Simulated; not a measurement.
# The cost of calculations on C2H3AlF2Zn

C2H3AlF2Zn has 9 atoms, and is taken here as neutral and with spin multiplicity 1. A run at the r²SCAN-D4/def2-SVP level (120 basis functions) finished in 3.3 s, on 2 threads of an Arm Neoverse V1.

Neighbour distances include: Zn–Al 2.73 Å, Zn–F 2.09 Å, Zn–C 2.02 Å, Al–F 1.65 to 1.72 Å. Single points, computed with an electronic-structure code. Hardware for each run: 2 threads of an Arm Neoverse V1.

| Method | Basis | Energy (hartree) | Wall time | Notes |
| --- | --- | --- | --- | --- |
| r²SCAN-D4 | def2-SVP (120 functions) | −2298.89832 | 3.3 s | no search from other starts |
| HF | STO-3G (50 functions) | −2268.85063 | 2.1 s |  |

No ratio is drawn from the two times, since the runs differ in settings.

The r²SCAN-D4/def2-SVP run was launched with `dft run input.yaml --threads 2 --pin off --max-ram 4350MiB --events-out events.jsonl --progress --plain --runs-dir runs`.

Times are wall-clock times, each measured once on a shared host, where other jobs can slow it. The program was a development build of December 2026, and later builds may differ in speed. Unless noted, its times include a search for a lower state from other starts. Results belong to these settings; their convergence is not shown here.
